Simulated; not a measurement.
# Ga3Sb2 at 8 levels of theory: results, times and hardware

Ga3Sb2 has 5 atoms, and is taken here with a charge of +1 and with spin multiplicity 1. A run at the CCSD(T)/def2-SVP level (148 basis functions) finished in 83 s, on 4 threads of an Arm Neoverse V1, building on an earlier run. Every run below took under five minutes.

Neighbour distances: Sb–Sb 2.68 Å, Ga–Sb 2.96 to 3.24 Å, Ga–Ga 2.57 Å. Single points, computed with an electronic-structure code. Settings: no search from other starts; core potential; started from an earlier run.

| Method | Basis | Energy (hartree) | Correlation energy (hartree) | HOMO–LUMO gap (eV) | Wall time | Hardware | Notes |
| --- | --- | --- | --- | --- | --- | --- | --- |
| LDA | def2-TZVP (244 functions) | −6245.16933 | – | 1.17 | 2.7 s | 4 threads, Arm Neoverse V1 |  |
| PBE-D4 | def2-TZVP (244 functions) | −6254.09652 | – | 1.18 | 4.6 s | 4 threads, Arm Neoverse V1 |  |
| r²SCAN-D4 | def2-TZVP (244 functions) | −6255.08991 | – | 1.31 | 8.0 s | 4 threads, Arm Neoverse V2 |  |
| HF | def2-TZVP (244 functions) | −6248.12222 | – | 6.43 | 15 s | 4 threads, Arm Neoverse V1 |  |
| PBE0-D4 | def2-TZVP (244 functions) | −6254.20825 | – | 2.49 | 17 s | 4 threads, Arm Neoverse V1 |  |
| MP2 | def2-TZVP (244 functions) | −6249.43659 | −1.31429 | – | 17 s | 4 threads, Arm Neoverse V1 | 35 frozen orbitals |
| RPA@PBE | def2-TZVP (244 functions) | −6249.84202 | −1.82048 | – | 16 s | 4 threads, Arm Neoverse V1 | 35 frozen orbitals |
| CCSD(T) | def2-SVP (148 functions) | −6248.20896 | −0.85193 | – | 83 s | 4 threads, Arm Neoverse V1 | 35 frozen orbitals |

No ratio to PBE-D4/def2-TZVP is drawn for the higher levels, because of different hardware or settings or a start from an earlier run.

The CCSD(T)/def2-SVP run was launched with `dft run in.yaml --threads 4 --pin off --events-out ev --progress --plain --max-ram 4787MiB`.

Times are wall-clock times, each measured once on a shared host, where other jobs can slow it. The times of the program are those of a development build of December 2026. Results belong to these settings; their convergence is not shown here.
